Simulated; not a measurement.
# SiN3H3F at 2 levels of theory: results, times and hardware

SiN3H3F (SMILES [NH][SiH](F)N=N) has 8 atoms, and is taken here as neutral and with spin multiplicity 2. A run at the r²SCAN-D4/def2-SVP level (89 basis functions) needed 1.5 s, on 2 threads of an Intel Xeon 6975P-C (Granite Rapids). Every run below took under ten seconds.

Neighbour distances include: Si–F 1.60 Å, Si–N 1.65 to 1.80 Å, N–N 1.19 Å, Si–H 1.45 Å. Single points, run with an electronic-structure code. Settings: unrestricted. Hardware for each run: 2 threads of an Intel Xeon 6975P-C (Granite Rapids).

| Method | Basis | Energy (hartree) | Wall time | Notes |
| --- | --- | --- | --- | --- |
| r²SCAN-D4 | def2-SVP (89 functions) | −554.89536 | 1.5 s | no search from other starts |
| HF | STO-3G (32 functions) | −546.49409 | 0.36 s |  |

No ratio is drawn from the two times, since the runs differ in settings. ⟨S²⟩ of the unrestricted determinant reaches 1.02, against 0.75 for a pure spin state.

The r²SCAN-D4/def2-SVP run was launched with `dft run input.yaml --threads 2 --pin off --max-ram 4350MiB --events-out events.jsonl --progress --plain --runs-dir runs`.

Each time is the wall time of a single run on a host shared with other jobs, which makes it rough. The times of the program are those of a development build of December 2026. Unless noted, its times include a search for a lower state from other starts. The results hold for the settings shown, and need not be converged.
